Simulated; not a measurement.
# C5H9NSi: results and run times by method

C5H9NSi (SMILES N#CC1CCC1[SiH3]) has 16 atoms, and is taken here as neutral and with spin multiplicity 1. A run at the CCSD(T)/def2-SVP level (147 basis functions) needed 88 s, on 2 threads of an Intel Xeon at 2.5 GHz (Skylake/Cascade Lake). Every run below took under five minutes.

Neighbour distances include: Si–C 1.89 Å, C–N 1.16 Å, C–C 1.45 to 1.56 Å, Si–H 1.49 to 1.50 Å. Single points, computed with an electronic-structure code. Each one ran with 2 threads of an Intel Xeon at 2.5 GHz (Skylake/Cascade Lake).

| Method | Basis | Energy (hartree) | Correlation energy (hartree) | Wall time | Notes |
| --- | --- | --- | --- | --- | --- |
| MP2 | def2-TZVPP (354 functions) | −539.15945 | −1.13628 | 49 s | 11 frozen orbitals |
| CCSD(T) | def2-SVP (147 functions) | −538.68211 | −1.03676 | 88 s | 11 frozen orbitals |

No ratio is drawn from the two times, since the runs differ in settings.

Another geometry was used too. Neighbour distances include: Si–C 1.91 Å, C–N 1.15 Å, C–C 1.43 to 1.55 Å, Si–H 1.46 Å. Single point, run with an electronic-structure code. Settings: def2-SVP (147 functions); no search from other starts. r²SCAN-D4 took 7.2 s on 2 threads of an Intel Xeon at 2.5 GHz (Skylake/Cascade Lake). Result: energy −539.68396 hartree, HOMO–LUMO gap 7.33 eV.

The CCSD(T)/def2-SVP run was launched with `dft run input.yaml --threads 2 --pin off --max-ram 5220MiB --events-out events.jsonl --progress --plain --runs-dir runs`.

Each time is the wall time of a single run on a shared host, where other jobs can slow it. The program was a development build of December 2026, and later builds may differ in speed. Unless noted, its times include a search for a lower state from other starts. The results hold for the settings shown, and need not be converged.
